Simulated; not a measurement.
# How long does CCSD(T) take for CH3BO?

CH3BO has 6 atoms, and is taken here with a charge of +1 and with spin multiplicity 2. A run at the CCSD(T)/def2-TZVPP level (135 basis functions) took 32 s, on 2 threads of an Arm Neoverse V1. Every run below took under a minute.

Neighbour distances include: C–O 1.50 Å, B–O 1.33 Å, B–C 1.51 Å, C–H 1.09 Å. Single points, computed with an electronic-structure code. Settings: unrestricted. Each run used 2 threads of an Arm Neoverse V1.

| Method | Basis | Energy (hartree) | Correlation energy (hartree) | Wall time | Notes |
| --- | --- | --- | --- | --- | --- |
| PBE-D4 | def2-TZVPP (135 functions) | −139.44625 | – | 2.4 s |  |
| r²SCAN-D4 | def2-TZVPP (135 functions) | −139.54075 | – | 4.9 s |  |
| B3LYP-D4 | def2-TZVPP (135 functions) | −139.62546 | – | 2.8 s |  |
| PBE0-D4 | def2-TZVPP (135 functions) | −139.45132 | – | 2.4 s |  |
| ωB97M-V | def2-TZVPP (135 functions) | −139.55910 | – | 15 s |  |
| B2PLYP | def2-TZVPP (135 functions) | −139.50527 | – | 4.1 s | 3 frozen orbitals |
| MP2 | def2-QZVPP (261 functions) | −139.32194 | −0.48556 | 17 s | 3 frozen orbitals |
| CCSD(T) | def2-TZVPP (135 functions) | −139.32761 | −0.49798 | 32 s | 3 frozen orbitals |

No ratio to PBE-D4/def2-TZVPP is drawn for the higher levels, because of different settings or searches for a lower state.

The CCSD(T)/def2-TZVPP run was launched with `dft run in.yaml --threads 2 --pin off --events-out ev --progress --plain --max-ram 4352MiB`.

Times are wall-clock times, each measured once on a host shared with other jobs, which makes it rough. The times of the program are those of a development build of December 2026. Unless noted, its times include a search for a lower state from other starts. Results belong to these settings; their convergence is not shown here.
